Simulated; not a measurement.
# Timings for CuPCl6: PBEsol and r²SCAN

The system is a crystal of composition CuPCl6. A relaxation of cell and atoms at the r²SCAN+rVV10 level (8 atoms, 6×6×4 k mesh) needed 64 s, on 4 threads of an Arm Neoverse V1.

Starting cell: 8 atoms, space group P4/mmm, edges of 4.235, 4.235 and 8.916 Å, angles of 90°, 19.99 Å³ per atom. Relaxation of cell and atoms, run with an electronic-structure code. Further output: fields on a grid. Settings: plane waves to 500 eV with PAW; a 6×6×4 k mesh; no spin polarisation. r²SCAN+rVV10 took 64 s on 4 threads of an Arm Neoverse V1. Result: relaxed volume 20.35 Å³/atom, no gap.

Starting cell: 8 atoms, space group P4/mmm, edges of 4.854, 4.854 and 9.572 Å, angles of 90°, 28.19 Å³ per atom. Relaxation of cell and atoms, run with an electronic-structure code. Settings: plane waves to 420 eV with PAW; a 4×4×2 k mesh; no spin polarisation. PBEsol took 18 s on 4 threads of an Arm Neoverse V1. Result: relaxed volume 19.99 Å³/atom, no gap.

The r²SCAN+rVV10 run was launched with `dft run input.yaml --threads 4 --pin off --max-ram 4608MiB --backend cpu --events-out ev --progress --plain --runs-dir out`.

Times are wall-clock times, each measured once on a shared host, where other jobs can slow it. The program was a development build of December 2026, and later builds may differ in speed. The results hold for the settings shown, and need not be converged.
